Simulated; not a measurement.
How long does CCSD(T) take for BSiH4O2Br?

BSiH4O2Br (SMILES OB(Br)O[SiH3]) has 9 atoms, and is taken here as neutral and with spin multiplicity 1. A run at the CCSD(T)/def2-TZVPP level (239 basis functions) took 7.0 s, on one NVIDIA H100 GPU and 2 threads of an AMD EPYC 7R13 (Zen 3). Every run below took under five minutes.

Neighbour distances include: B–Br 1.96 Å, Si–O 1.66 Å, B–O 1.34 to 1.35 Å, Si–H 1.48 Å. Single points, run with an electronic-structure code.

Method        Basis                       Energy (hartree)  Correlation energy (hartree)  HOMO–LUMO gap (eV)  Dipole (D)  Wall time  Hardware                                            Notes
LDA           def2-TZVPP (239 functions)  −3035.53231       –                             6.28                –           1.9 s      2 threads, AMD EPYC 7R13 (Zen 3)
revPBE-D4     def2-TZVPP (239 functions)  −3041.29477       –                             6.40                –           3.1 s      2 threads, AMD EPYC 7R13 (Zen 3)
B97M-V        def2-TZVPP (239 functions)  −3041.05274       –                             6.98                –           12 s       2 threads, AMD EPYC 7R13 (Zen 3)
r²SCAN-D4     def2-TZVPP (239 functions)  −3041.49449       –                             7.18                0.28        7.0 s      2 threads, AMD EPYC 7R13 (Zen 3)                    also forces
CAM-B3LYP-D4  def2-TZVPP (239 functions)  −3041.70177       –                             10.83               –           6.5 s      2 threads, AMD EPYC 7R13 (Zen 3)
HSE06-D4      def2-TZVPP (239 functions)  −3040.99944       –                             7.79                –           5.5 s      2 threads, AMD EPYC 7R13 (Zen 3)
PBE0-D4       def2-TZVPP (239 functions)  −3041.01045       –                             8.56                –           4.9 s      2 threads, AMD EPYC 7R13 (Zen 3)
PBE-QIDH      def2-TZVPP (239 functions)  −3040.59177       –                             –                   –           12 s       2 threads, AMD EPYC 7R13 (Zen 3)                    17 frozen orbitals
MP2           def2-QZVPP (450 functions)  −3039.78187       −1.33831                      –                   –           7.0 s      1 × NVIDIA H100 + 2 threads, AMD EPYC 7R13 (Zen 3)  17 frozen orbitals
RPA@PBE       def2-TZVPP (239 functions)  −3039.83143       −1.52239                      –                   –           7.5 s      2 threads, AMD EPYC 7R13 (Zen 3)                    17 frozen orbitals
CCSD(T)       def2-TZVPP (239 functions)  −3039.40607       −1.02971                      –                   –           7.0 s      1 × NVIDIA H100 + 2 threads, AMD EPYC 7R13 (Zen 3)  17 frozen orbitals
CCSDT         6-31G (75 functions)        −3038.30182       −0.55097                      –                   –           4.1 min    2 threads, AMD EPYC 7R13 (Zen 3)                    17 frozen orbitals

On like hardware and at like settings, PBE0-D4/def2-TZVPP took about 2.5 times as long as LDA/def2-TZVPP, PBE-QIDH/def2-TZVPP about 6.3 times and RPA@PBE/def2-TZVPP about 3.9 times. No ratio to LDA/def2-TZVPP is drawn for some of the others, since the runs differ in hardware or settings.

The CCSD(T)/def2-TZVPP run was launched with:
    dft run in.yaml --threads 2 --pin off --events-out ev --progress --plain --max-ram 32768MiB --backend cuda --devices 0, --max-vram 18GiB

Times are wall-clock times, each measured once on a shared host, where other jobs can slow it. Other jobs may have used the GPU too. The times of the program are those of a development build of December 2026. Unless noted, its times include a search for a lower state from other starts. The results hold for the settings shown, and need not be converged.
